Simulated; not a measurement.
# MnF2 at 10 levels of theory: results, times and hardware

MnF2 has 3 atoms, and is taken here as neutral and with spin multiplicity 4, which need not be its ground state. A run at the RPA@PBE/def2-TZVP level (107 basis functions) took 41 s, on 4 threads of an Arm Neoverse V1, building on an earlier run.

Neighbour distances: Mn–F 1.77 Å. Single points, computed with an electronic-structure code. Settings: def2-TZVP (107 functions); unrestricted; started from an earlier run. Hardware for each run: 4 threads of an Arm Neoverse V1.

| Method | Energy (hartree) | Correlation energy (hartree) | Wall time | Notes |
| --- | --- | --- | --- | --- |
| LDA | −1347.20212 | – | 10 s | no search from other starts |
| PBE-D4 | −1350.41332 | – | 5.5 s | no search from other starts |
| r²SCAN-D4 | −1350.73241 | – | 20 s | no search from other starts |
| HF | −1348.81842 | – | 2.8 s | no search from other starts |
| LC-ωPBE | −1350.53621 | – | 20 s | no search from other starts |
| PBE0-D4 | −1350.42227 | – | 20 s |  |
| r²SCANh-D4 | −1350.70664 | – | 15 s | no search from other starts |
| PBE-QIDH | −1350.23429 | – | 21 s | 7 frozen orbitals; no search from other starts |
| MP2 | −1349.70199 | −0.88356 | 4.0 s | 7 frozen orbitals; no search from other starts |
| RPA@PBE | −1350.07808 | −1.37205 | 41 s | 7 frozen orbitals; no search from other starts |

No ratio to PBE-D4 is drawn for the higher levels, because of different settings or a start from an earlier run. ⟨S²⟩ of the unrestricted determinant reaches 4.69, against 3.75 for a pure spin state.

The RPA@PBE run was launched with `dft run in.yaml --threads 4 --pin off --events-out ev --progress --plain --max-ram 3916MiB`.

Each time is the wall time of a single run on a shared host, where other jobs can slow it. The times of the program are those of a development build of December 2026. Unless noted, its times include a search for a lower state from other starts. The results hold for the settings shown, and need not be converged.
